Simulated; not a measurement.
# What PBE and HSE06 cost for LiRhGeO4

The system is a crystal of composition LiRhGeO4. A run at the HSE06 level (14 atoms, 4×4×4 k mesh) finished in 2.0 min, on one NVIDIA H100 GPU and 2 threads of an AMD EPYC 7R13 (Zen 3).

Cell: 14 atoms, space group Imma, edges of 5.905 Å, angles of 121.7°, 118.4° and 90°, 10.38 Å³ per atom. Single points with forces, stress and bands on a path, run with an electronic-structure code. Settings: no spin polarisation. Each one ran with one NVIDIA H100 GPU and 2 threads of an AMD EPYC 7R13 (Zen 3).

| Method | Basis | k mesh | Gap (eV) | Pressure (GPa) | Largest force (eV/Å) | Wall time | Notes |
| --- | --- | --- | --- | --- | --- | --- | --- |
| PBE | PAW, 420 eV | 6×6×6 | 1.64 | 6.7 | 0.506 | 18 s | also fields on a grid |
| r²SCAN | PAW, 500 eV | 6×6×6 | 2.11 | 0.0 | 0.000 | 15 s |  |
| HSE06 | PAW, 420 eV | 4×4×4 | 3.68 | −2.8 | 0.309 | 2.0 min |  |
| PBE0 | PAW, 420 eV | 4×4×4 | 4.45 | −2.7 | 0.307 | 1.9 min |  |

No ratio to PBE is drawn for r²SCAN, HSE06 or PBE0, since the runs differ in settings. A busy host probably lengthened the runs of PBE and r²SCAN.

Starting cell: 14 atoms, space group Imma, edges of 5.973 Å, angles of 121.5°, 118.4° and 90.1°, 10.76 Å³ per atom. Relaxation of cell and atoms, computed with an electronic-structure code. Settings: plane waves to 500 eV with PAW; a 6×6×6 k mesh; no spin polarisation. r²SCAN took 60 s on one NVIDIA H100 GPU and 2 threads of an AMD EPYC 7R13 (Zen 3). Result: relaxed volume 10.38 Å³/atom, gap 2.11 eV.

Each time is the wall time of a single run on a host shared with other jobs, which makes it rough. Other jobs may have used the GPU too. The times of the program are those of a development build of December 2026. Gaps are read on the k mesh, which can miss the band edges. The results hold for the settings shown, and need not be converged.
